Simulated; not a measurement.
TiNH2F3: results and run times by method

TiNH2F3 has 7 atoms, and is taken here as neutral and with spin multiplicity 3, which need not be its ground state. A run at the CCSD(T)/def2-QZVPP level (381 basis functions) finished in 2.3 min, on one NVIDIA H100 GPU and 2 threads of an AMD EPYC 7R13 (Zen 3). Every run below took under five minutes.

Neighbour distances: Ti–F 1.74 to 1.75 Å, Ti–N 1.84 Å, N–H 1.02 Å. The geometry need not be a minimum. Single points, run with an electronic-structure code. Settings: unrestricted.

Method   Basis                       Energy (hartree)  Correlation energy (hartree)  Wall time  Hardware                                            Notes
PBE      def2-TZVP (181 functions)   −1204.65465       –                             13 s       2 threads, AMD EPYC 7R13 (Zen 3)
r²SCAN   def2-TZVP (181 functions)   −1205.04547       –                             19 s       2 threads, AMD EPYC 7R13 (Zen 3)
B3LYP    def2-TZVP (181 functions)   −1205.23854       –                             17 s       2 threads, AMD EPYC 7R13 (Zen 3)
PBE0     def2-TZVP (181 functions)   −1204.66628       –                             17 s       2 threads, AMD EPYC 7R13 (Zen 3)
ωB97M-V  def2-TZVP (181 functions)   −1205.06021       –                             59 s       2 threads, AMD EPYC 7R13 (Zen 3)
B2PLYP   def2-TZVP (181 functions)   −1204.76369       –                             23 s       2 threads, AMD EPYC 7R13 (Zen 3)                    13 frozen orbitals
CCSD(T)  def2-TZVPP (216 functions)  −1203.75488       −1.09764                      24 s       1 × NVIDIA H100 + 2 threads, AMD EPYC 7R13 (Zen 3)  13 frozen orbitals
CCSD(T)  def2-QZVPP (381 functions)  −1203.87607       −1.18736                      2.3 min    1 × NVIDIA H100 + 2 threads, AMD EPYC 7R13 (Zen 3)  13 frozen orbitals

No ratio to PBE/def2-TZVP is drawn for the higher levels, because of different hardware or settings or searches for a lower state.

The CCSD(T)/def2-QZVPP run was launched with:
    dft run in.yaml --threads 2 --pin off --events-out ev --progress --plain --max-ram 34560MiB --backend cuda --devices 0, --max-vram 37GiB

Times are wall-clock times, each measured once on a shared host, where other jobs can slow it. Other jobs may have used the GPU too. The times of the program are those of a development build of December 2026. Unless noted, its times include a search for a lower state from other starts. Results belong to these settings; their convergence is not shown here.
